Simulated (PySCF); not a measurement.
# C5H8OSe at 2 levels of theory: results, times and hardware

C5H8OSe (SMILES O=C1CCCC1[SeH]) has 15 atoms, and is taken here as neutral and with spin multiplicity 1. A run at the B3LYP/def2-SVP level (156 basis functions) took 10 s in PySCF, on 1 thread of an Arm Neoverse V1. Every run below took under a minute.

Neighbour distances include: C–Se 2.01 Å, C–O 1.20 Å, C–C 1.51 to 1.53 Å, Se–H 1.45 Å. NMR calculation, run with PySCF 2.14.0 (with in-house routines). Settings: pcSseg-1 (183 functions); density fitting; continuum solvent, dichloromethane. B97-2 took 25 s on 1 thread of an Arm Neoverse V1. Result: mean C shielding 111.2 ppm, mean H shielding 29.18 ppm, HOMO–LUMO gap 5.28 eV.

The geometry is the same as above. Single point, computed with PySCF 2.14.0 (with in-house routines). Settings: def2-SVP (156 functions); density fitting; continuum solvent, dichloromethane. B3LYP took 10 s on 1 thread of an Arm Neoverse V1. Result: energy −2671.66710 hartree, HOMO–LUMO gap 5.17 eV, dipole 4.39 D.

Times are wall-clock times, each measured once on a host shared with other jobs, which makes it rough. Results belong to these settings; their convergence is not shown here.
